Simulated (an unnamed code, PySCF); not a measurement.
# How long does CCSD(T) take for C4H3ClF2O2?

C4H3ClF2O2 (SMILES COC(F)=C(F)C(=O)Cl) has 12 atoms, and is taken here as neutral and with spin multiplicity 1. A run at the CCSD(T)/def2-SVP level (145 basis functions) finished in 55 s in the unnamed code, on 4 threads of an Arm Neoverse V1.

Neighbour distances include: C–Cl 1.82 Å, C–F 1.32 to 1.35 Å, C–O 1.20 to 1.44 Å, C–C 1.38 to 1.46 Å. Single points, run with the unnamed code. Each run used 4 threads of an Arm Neoverse V1.

| Method | Basis | Energy (hartree) | Correlation energy (hartree) | Wall time | Notes |
| --- | --- | --- | --- | --- | --- |
| MP2 | def2-TZVPP (332 functions) | −963.25674 | −1.77793 | 11 s | 13 frozen orbitals |
| CCSD(T) | def2-SVP (145 functions) | −962.18538 | −1.47098 | 55 s | 13 frozen orbitals |

No ratio is drawn from the two times, since the runs differ in settings.

Another geometry was used too. Neighbour distances include: C–Cl 1.76 Å, C–F 1.33 to 1.35 Å, C–O 1.19 to 1.42 Å, C–C 1.36 to 1.45 Å. NMR calculation, computed with PySCF 2.14.0 (with in-house routines). Settings: pcSseg-1 (175 functions); density fitting; mPW1PW91. Result: mean C shielding 54.3 ppm, mean H shielding 27.58 ppm, HOMO–LUMO gap 5.64 eV.

Neighbour distances include: C–Cl 1.76 Å, C–F 1.33 to 1.35 Å, C–O 1.19 to 1.42 Å, C–C 1.36 to 1.45 Å. Single point, computed with the unnamed code. Settings: def2-SVP (145 functions); no search from other starts. r²SCAN-D4 took 2.2 s on 4 threads of an Arm Neoverse V1. Result: energy −963.72539 hartree.

The CCSD(T)/def2-SVP run was launched with `dft run input.yaml --threads 4 --pin off --max-ram 7830MiB --events-out events.jsonl --progress --plain --runs-dir runs`.

Each time is the wall time of a single run on a shared host, where other jobs can slow it. The unnamed code was a development build of December 2026, and later builds may differ in speed. Unless noted, its times include a search for a lower state from other starts. Results belong to these settings; their convergence is not shown here.
